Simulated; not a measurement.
# AlSiH3F at 6 levels of theory: results, times and hardware

AlSiH3F has 6 atoms, and is taken here as neutral and with spin multiplicity 2. A run at the CCSD(T)/def2-TZVPP level (157 basis functions) finished in 56 s, on 2 threads of an Arm Neoverse V2. Every run below took under a minute.

Neighbour distances: Al–Si 2.34 Å, Al–F 1.65 Å, Si–H 1.57 Å, H–H 0.75 Å. No bond of normal length joins AlSiHF and H2, which come within 2.86 Å. Single points, run with an electronic-structure code. Settings: def2-TZVPP (157 functions); unrestricted. Each one ran with 2 threads of an Arm Neoverse V2.

| Method | Energy (hartree) | Correlation energy (hartree) | Wall time | Notes |
| --- | --- | --- | --- | --- |
| PBE-D4 | −633.22530 | – | 2.2 s |  |
| r²SCAN-D4 | −633.50653 | – | 7.0 s |  |
| B3LYP-D4 | −633.65698 | – | 3.4 s |  |
| PBE0-D4 | −633.26958 | – | 3.5 s |  |
| ωB97M-V | −633.52855 | – | 12 s |  |
| CCSD(T) | −632.56461 | −0.49835 | 56 s | 11 frozen orbitals |

No ratio to PBE-D4 is drawn for the higher levels, because of different settings or searches for a lower state.

The CCSD(T) run was launched with `dft run in.yaml --threads 2 --pin off --events-out ev --progress --plain --max-ram 4352MiB`.

Each time is the wall time of a single run on a shared host, where other jobs can slow it. The times of the program are those of a development build of December 2026. Unless noted, its times include a search for a lower state from other starts. The results hold for the settings shown, and need not be converged.
